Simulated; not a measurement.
# How long does CCSD(T) take for Si2H3Br?

Si2H3Br has 6 atoms, and is taken here as neutral and with spin multiplicity 1. A run at the CCSD(T)/def2-TZVPP level (174 basis functions) took 40 s, on 2 threads of an Arm Neoverse V2. Every run below took under a minute.

Neighbour distances: Si–Br 2.24 Å, Si–Si 2.37 Å, Si–H 1.49 to 1.53 Å. Single points, run with an electronic-structure code. Settings: def2-TZVPP (174 functions). Hardware for each run: 2 threads of an Arm Neoverse V2.

| Method | Energy (hartree) | Correlation energy (hartree) | HOMO–LUMO gap (eV) | Wall time | Notes |
| --- | --- | --- | --- | --- | --- |
| PBE-D4 | −3154.24900 | – | – | 1.8 s |  |
| r²SCAN-D4 | −3154.86018 | – | – | 3.6 s |  |
| B3LYP-D4 | −3155.01519 | – | – | 2.7 s |  |
| PBE0-D4 | −3154.39401 | – | 3.30 | 2.8 s |  |
| ωB97M-V | −3154.74279 | – | – | 9.5 s |  |
| CCSD(T) | −3152.58576 | −0.55968 | – | 40 s | 19 frozen orbitals |

At the same numerical settings on the same kind of machine, r²SCAN-D4 took about 2.0 times as long as PBE-D4, ωB97M-V about 5.3 times and CCSD(T) about 22 times.

The CCSD(T) run was launched with `dft run in.yaml --threads 2 --pin off --events-out ev --progress --plain --max-ram 4352MiB`.

Each time is the wall time of a single run on a shared host, where other jobs can slow it. The program was a development build of December 2026, and later builds may differ in speed. Unless noted, its times include a search for a lower state from other starts. The results hold for the settings shown, and need not be converged.
